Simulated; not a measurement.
# What PBE and RPA@PBE cost for Sc3

Sc3 has 3 atoms, and is taken here with a charge of +1 and with spin multiplicity 3, which need not be its ground state. A run at the RPA@PBE/def2-TZVP level (135 basis functions) took 9.5 s, on 4 threads of an Arm Neoverse V1, building on an earlier run. Every run below took under five minutes.

Neighbour distances: Sc–Sc 2.76 to 2.79 Å. Single points, run with an electronic-structure code. Settings: unrestricted; no search from other starts. Hardware for each run: 4 threads of an Arm Neoverse V1.

| Method | Basis | Energy (hartree) | Correlation energy (hartree) | Wall time | Notes |
| --- | --- | --- | --- | --- | --- |
| LDA | def2-TZVP (135 functions) | −2275.94885 | – | 6.0 s | started from an earlier run |
| PBE-D4 | def2-TZVP (135 functions) | −2281.10004 | – | 13 s | started from an earlier run |
| r²SCAN-D4 | def2-TZVP (135 functions) | −2281.63675 | – | 29 s | started from an earlier run |
| HF | STO-3G (54 functions) | −2256.18982 | – | 0.40 s |  |
| HSE06-D4 | def2-TZVP (135 functions) | −2281.13581 | – | 11 s | started from an earlier run |
| PBE0-D4 | def2-TZVP (135 functions) | −2281.15941 | – | 13 s | started from an earlier run |
| ωB97X-V | def2-TZVP (135 functions) | −2281.36050 | – | 2.1 min | started from an earlier run |
| B2PLYP | def2-TZVP (135 functions) | −2281.19463 | – | 89 s | 15 frozen orbitals; started from an earlier run |
| RPA@PBE | def2-TZVP (135 functions) | −2280.13075 | −1.37035 | 9.5 s | 15 frozen orbitals; started from an earlier run |

No ratio to PBE-D4/def2-TZVP is drawn for the higher levels, because of a start from an earlier run. ⟨S²⟩ of the unrestricted determinant reaches 3.73, against 2.00 for a pure spin state.

The RPA@PBE/def2-TZVP run was launched with `dft run in.yaml --threads 4 --pin off --events-out ev --progress --plain --max-ram 3916MiB`.

Times are wall-clock times, each measured once on a shared host, where other jobs can slow it. The program was a development build of December 2026, and later builds may differ in speed. The results hold for the settings shown, and need not be converged.
